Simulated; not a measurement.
# The cost of calculations on Al4SnH3

The system is a periodic cell of composition Al4SnH3. A run at the r²SCAN level (8 atoms, 8×8×6 k mesh) needed 73 s, on 1 thread of an Intel Xeon Platinum 8375C (Ice Lake).

Cell: 8 atoms, space group P1, edges of 4.337, 4.955 and 6.262 Å, angles of 111.8°, 98.4° and 104.7°, 14.55 Å³ per atom. Single points with forces and stress, computed with an electronic-structure code. Settings: no spin polarisation. Each one ran with 1 thread of an Intel Xeon Platinum 8375C (Ice Lake).
- PBE (plane waves to 420 eV with PAW; 6×6×4 mesh): 13 s; no gap, pressure 0.1 GPa, largest force 0.031 eV/Å
- r²SCAN (plane waves to 500 eV with PAW; 8×8×6 mesh): 73 s; no gap, pressure −1.4 GPa, largest force 0.171 eV/Å

No cost ratio is given, since the runs differ in settings.

The r²SCAN run was launched with `dft run input.yaml --threads 1 --pin off --max-ram 2560MiB --backend cpu --events-out ev --progress --plain --runs-dir out`.

Times are wall-clock times, each measured once on a shared host, where other jobs can slow it. The program was a development build of December 2026, and later builds may differ in speed. The results hold for the settings shown, and need not be converged.
